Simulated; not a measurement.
# The cost of calculations on AlSiPH3

AlSiPH3 has 6 atoms, and is taken here with a charge of +1 and with spin multiplicity 1. A run at the r²SCAN-D4/def2-SVP level (69 basis functions) finished in 0.69 s, on 2 threads of an Intel Xeon 6975P-C (Granite Rapids). Every run below took under ten seconds.

Neighbour distances include: Si–P 2.20 Å, Al–P 2.42 Å, Al–Si 2.78 Å, P–H 1.45 Å. Single points, computed with an electronic-structure code. Hardware for each run: 2 threads of an Intel Xeon 6975P-C (Granite Rapids).
- r²SCAN-D4 (def2-SVP, 69 functions; no search from other starts): 0.69 s; energy −874.37004 hartree, HOMO–LUMO gap 2.41 eV
- HF (STO-3G, 30 functions): 0.08 s; energy −863.04548 hartree

No cost ratio is given, since the runs differ in settings.

The r²SCAN-D4/def2-SVP run was launched with `dft run input.yaml --threads 2 --pin off --max-ram 4350MiB --events-out events.jsonl --progress --plain --runs-dir runs`.

Times are wall-clock times, each measured once on a shared host, where other jobs can slow it. The times of the program are those of a development build of December 2026. Unless noted, its times include a search for a lower state from other starts. The results hold for the settings shown, and need not be converged.
